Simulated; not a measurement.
C3CoNO4 at 8 levels of theory: results, times and hardware

C3CoNO4 has 9 atoms, and is taken here as neutral and with spin multiplicity 3, which need not be its ground state. A run at the MP2/def2-TZVP level (293 basis functions) took 20 s, on 4 threads of an Intel Xeon 6975P-C (Granite Rapids), building on an earlier run. Every run below took under a minute.

Neighbour distances: Co–N 1.81 Å, Co–C 1.81 to 1.83 Å, N–O 1.17 Å, C–O 1.15 Å. Single points, run with an electronic-structure code. Settings: def2-TZVP (293 functions); unrestricted; no search from other starts; started from an earlier run. Hardware for each run: 4 threads of an Intel Xeon 6975P-C (Granite Rapids).

Method     Energy (hartree)  Correlation energy (hartree)  Wall time  Notes
LDA        −1846.87598       –                             2.2 s
PBE-D4     −1852.28107       –                             3.8 s
r²SCAN-D4  −1852.73477       –                             7.5 s
HF         −1848.95048       –                             23 s
HSE06-D4   −1852.15742       –                             13 s
LC-ωPBE    −1852.41704       –                             14 s
PBE0-D4    −1852.18378       –                             14 s
MP2        −1851.10354       −2.15304                      20 s       13 frozen orbitals

No ratio to PBE-D4 is drawn for the higher levels, because of a start from an earlier run. ⟨S²⟩ of the unrestricted determinant reaches 3.40, against 2.00 for a pure spin state.

The MP2 run was launched with:
    dft run in.yaml --threads 4 --pin off --events-out ev --progress --plain --max-ram 8704MiB

Each time is the wall time of a single run on a shared host, where other jobs can slow it. The program was a development build of December 2026, and later builds may differ in speed. Results belong to these settings; their convergence is not shown here.
